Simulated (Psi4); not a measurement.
# What PBE and B3LYP cost for SbCl2

SbCl2 (SMILES [Cl][Sb][Cl]) has 3 atoms, and is taken here as neutral and with spin multiplicity 4, which need not be its ground state. A run at the B3LYP/def2-SVPD level (86 basis functions) needed 19 s in Psi4, on 1 thread of an Intel Xeon 6975P-C (Granite Rapids). Every run below took under a minute.

Neighbour distances: Sb–Cl 2.34 Å. Single points, computed with Psi4 1.11. Settings: def2-SVPD (86 functions); unrestricted; core potential. Each one ran with 1 thread of an Intel Xeon 6975P-C (Granite Rapids).
- PBE (also forces): 14 s; energy −1159.88212 hartree, dipole 0.72 D
- r²SCAN: 23 s; energy −1160.29588 hartree, dipole 0.96 D
- B3LYP (also forces): 19 s; energy −1160.36047 hartree, dipole 0.91 D
- PBE0: 19 s; energy −1159.96117 hartree, dipole 1.08 D

No ratio to PBE is drawn for r²SCAN, B3LYP or PBE0, since the runs differ in settings.

The B3LYP run was launched with `psi4 -i input.in -o input.out -n 1`.

Times are wall-clock times, each measured once on a host shared with other jobs, which makes it rough. The results hold for the settings shown, and need not be converged.
